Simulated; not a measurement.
# How long does HSE06 take for Na32AsF31?

The system is a supercell of composition Na32AsF31 with a charge of −1 per cell. A run at the HSE06 level (64 atoms, 1×1×1 shifted k mesh) finished in 33 s, on one NVIDIA H100 GPU and 4 threads of an AMD EPYC 7R13 (Zen 3). Every run below took under a minute.

Cell: 64 atoms, edges of 9.260 Å, angles of 90°, 12.41 Å³ per atom. Single point with forces, populations and analysis of states, computed with an electronic-structure code. Settings: plane waves to 420 eV with PAW; a 1×1×1 shifted k mesh; spin-polarised; symmetry off. HSE06 took 33 s on one NVIDIA H100 GPU and 4 threads of an AMD EPYC 7R13 (Zen 3). Result: gap 1.63 eV, largest force 0.051 eV/Å, net moment 1.00 μB.

Starting cell: 64 atoms, edges of 9.260 Å, angles of 90°, 12.41 Å³ per atom. Its atoms' positions may differ from those above. Relaxation of the atoms, run with an electronic-structure code. Further output: populations. Settings: plane waves to 420 eV with PAW; a 1×1×1 shifted k mesh; spin-polarised; symmetry off. PBEsol took 13 s on one NVIDIA H100 GPU and 4 threads of an AMD EPYC 7R13 (Zen 3). Result: gap 0.34 eV, net moment 1.00 μB.

The HSE06 run was launched with `dft run in.yaml --threads 4 --pin off --max-ram 42750MiB --runs-dir r --events-out ev --progress --plain --backend cuda --devices 0, --max-vram 37GiB`.

Each time is the wall time of a single run on a shared host, where other jobs can slow it. Other jobs may have used the GPU too. The times of the program are those of a development build of December 2026. With spin, its times can include a search for a lower state. Gaps lie between the cell's highest filled and lowest empty level on the k mesh. The results hold for the settings shown, and need not be converged.
